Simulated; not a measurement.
# What RPBE and HSE06 cost for CH4AsBS

CH4AsBS (SMILES B1SC[AsH]1) has 8 atoms, and is taken here as neutral and with spin multiplicity 3, which need not be its ground state. A run at the HSE06-D3(BJ)/def2-mTZVP level (108 basis functions) needed 10 s, on 2 threads of an Arm Neoverse V1. Every run below took under a minute.

Neighbour distances include: C–As 2.01 Å, B–As 2.04 Å, C–S 1.82 Å, B–S 1.77 Å. Single points, computed with an electronic-structure code. Settings: unrestricted. Hardware for each run: 2 threads of an Arm Neoverse V1.

| Method | Basis | Energy (hartree) | Wall time |
| --- | --- | --- | --- |
| RPBE-D3(BJ)-ATM | def2-SVP (98 functions) | −2698.76211 | 12 s |
| HSE06-D3(BJ) | def2-mTZVP (108 functions) | −2698.81306 | 10 s |

No ratio is drawn from the two times, since the runs differ in settings.

The HSE06-D3(BJ)/def2-mTZVP run was launched with `dft run in.yaml --threads 2 --pin off --events-out ev --progress --plain --max-ram 4352MiB`.

Times are wall-clock times, each measured once on a shared host, where other jobs can slow it. The times of the program are those of a development build of December 2026. Unless noted, its times include a search for a lower state from other starts. The results hold for the settings shown, and need not be converged.
